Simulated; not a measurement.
# How long does HSE06 take for Rb2KScF6?

The system is a crystal of composition Rb2KScF6. A run at the HSE06 level (20 atoms, 4×2×2 k mesh) needed 2.9 min, on 6 threads of an AMD EPYC 9R45 (Zen 5). Every run below took under five minutes.

Cell: 20 atoms, space group P2_1/c, edges of 6.346, 6.393 and 10.991 Å, angles of 90°, 125.1° and 90°, 18.24 Å³ per atom. Single points with forces, stress, DOS, Bader charges, populations and fields on a grid, run with an electronic-structure code. Settings: no spin polarisation. Hardware for each run: 6 threads of an AMD EPYC 9R45 (Zen 5).
- r²SCAN (plane waves to 500 eV with PAW (an earlier set); 4×4×4 mesh; also bands on a path): 43 s; gap 7.61 eV, pressure 0.0 GPa, largest force 0.006 eV/Å
- HSE06 (plane waves to 420 eV with PAW (an earlier set); 4×2×2 mesh; also bands on a path): 2.9 min; gap 8.90 eV, pressure 0.8 GPa, largest force 0.081 eV/Å
- PBE0 (plane waves to 420 eV with PAW (an earlier set); 4×2×2 mesh): 95 s; gap 9.67 eV, pressure 0.7 GPa, largest force 0.082 eV/Å

No ratio to r²SCAN is drawn for HSE06 or PBE0, since the runs differ in settings.

Starting cell: 20 atoms, space group P2_1/c, edges of 6.363, 6.349 and 11.007 Å, angles of 90°, 125.2° and 90°, 18.17 Å³ per atom. Relaxation of cell and atoms, run with an electronic-structure code. Settings: plane waves to 500 eV with PAW (an earlier set); a 4×4×2 k mesh; no spin polarisation. r²SCAN took 44 s on 6 threads of an AMD EPYC 9R45 (Zen 5). Result: relaxed volume 18.24 Å³/atom, gap 7.61 eV.

The HSE06 run was launched with `dft run input.yaml --threads 6 --pin off --max-ram 14336MiB --backend cpu --events-out ev --progress --plain --runs-dir out`.

Times are wall-clock times, each measured once on a shared host, where other jobs can slow it. The program was a development build of December 2026, and later builds may differ in speed. Gaps are read on the k mesh, which can miss the band edges. Results belong to these settings; their convergence is not shown here.
